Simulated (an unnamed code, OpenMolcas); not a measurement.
# The cost of calculations on S4

S4 has 4 atoms, and is taken here with a charge of +2 and with spin multiplicity 1. A run at the CCSD(T)/def2-TZVPP level (168 basis functions) needed 12 s in the unnamed code, on 4 threads of an Arm Neoverse V2, building on an earlier run.

Neighbour distances: S–S 2.05 Å. Single points, computed with the unnamed code. Settings: no search from other starts. Each run used 4 threads of an Arm Neoverse V2.

| Method | Basis | Energy (hartree) | Correlation energy (hartree) | HOMO–LUMO gap (eV) | Wall time | Notes |
| --- | --- | --- | --- | --- | --- | --- |
| PBE-D4 | def2-TZVP (148 functions) | −1591.35313 | – | 2.87 | 0.85 s | started from an earlier run |
| r²SCAN-D4 | def2-TZVP (148 functions) | −1591.89530 | – | 3.07 | 2.3 s | started from an earlier run |
| HF | 6-31G (52 functions) | −1588.88937 | – | 8.87 | 0.20 s |  |
| HSE06-D4 | def2-TZVP (148 functions) | −1591.41951 | – | 3.72 | 1.4 s | started from an earlier run |
| PBE0-D4 | def2-TZVP (148 functions) | −1591.44720 | – | 4.48 | 1.4 s | started from an earlier run |
| ωB97M-V | def2-TZVP (148 functions) | −1591.91277 | – | 8.36 | 4.0 s | started from an earlier run |
| PBE-QIDH | def2-TZVP (148 functions) | −1591.08291 | – | – | 2.1 s | 20 frozen orbitals; started from an earlier run |
| MP2 | def2-TZVP (148 functions) | −1590.02122 | −0.68738 | – | 1.1 s | 20 frozen orbitals; started from an earlier run |
| RPA@PBE | def2-TZVP (148 functions) | −1590.37147 | −1.09423 | – | 1.6 s | 20 frozen orbitals; started from an earlier run |
| CCSD(T) | def2-TZVPP (168 functions) | −1590.10305 | −0.76893 | – | 12 s | 20 frozen orbitals; started from an earlier run |

No ratio to PBE-D4/def2-TZVP is drawn for the higher levels, because of different settings or a start from an earlier run.

Neighbour distances: S–S 2.05 Å. Single points, computed with OpenMolcas 26.06. Settings: def2-SVP (72 functions). Each run used 1 thread of an AMD EPYC 9R45 (Zen 5).

| Method | Energy (hartree) | Correlation energy (hartree) | HOMO–LUMO gap (eV) | Notes |
| --- | --- | --- | --- | --- |
| r²SCAN | −1591.29262 | – | 3.06 | also forces |
| HF | −1588.72284 | – | 9.13 | also forces |
| PBE0 | −1590.83660 | – | 4.44 | also forces |
| CCSD(T) | −1589.32493 | −0.60209 | – | 20 frozen orbitals |

The CCSD(T)/def2-TZVPP run was launched with `dft run in.yaml --threads 4 --pin off --events-out ev --progress --plain --max-ram 3916MiB`.

Times are wall-clock times, each measured once on a shared host, where other jobs can slow it. The times of the unnamed code are those of a development build of December 2026. Results belong to these settings; their convergence is not shown here.
